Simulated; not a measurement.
# C2HAlNaO: results and run times by method

C2HAlNaO has 6 atoms, and is taken here as neutral and with spin multiplicity 2. A run at the CCSD(T)/def2-SVP level (80 basis functions) finished in 19 s, on 1 thread of an Arm Neoverse V2.

Neighbour distances include: Al–O 1.90 Å, Al–C 2.00 to 2.26 Å, Na–O 2.16 Å, Na–C 2.33 Å. Single points, run with an electronic-structure code. Settings: unrestricted. Hardware for each run: 1 thread of an Arm Neoverse V2.

| Method | Basis | Energy (hartree) | Correlation energy (hartree) | Wall time | Notes |
| --- | --- | --- | --- | --- | --- |
| MP2 | def2-TZVPP (181 functions) | −555.74223 | −0.77968 | 22 s | 9 frozen orbitals |
| CCSD(T) | def2-SVP (80 functions) | −555.18083 | −0.54143 | 19 s | 9 frozen orbitals |

No ratio is drawn from the two times, since the runs differ in settings.

Another geometry was used too. Neighbour distances include: Al–O 1.76 Å, Al–C 2.04 to 2.24 Å, Na–O 2.03 Å, Na–C 2.22 Å. Single point, run with an electronic-structure code. Settings: def2-SVP (80 functions); unrestricted; no search from other starts. r²SCAN-D4 took 4.8 s on 1 thread of an Arm Neoverse V2. Result: energy −556.32153 hartree.

The CCSD(T)/def2-SVP run was launched with `dft run input.yaml --threads 1 --pin off --max-ram 2610MiB --events-out events.jsonl --progress --plain --runs-dir runs`.

Times are wall-clock times, each measured once on a shared host, where other jobs can slow it. The program was a development build of December 2026, and later builds may differ in speed. Unless noted, its times include a search for a lower state from other starts. Results belong to these settings; their convergence is not shown here.
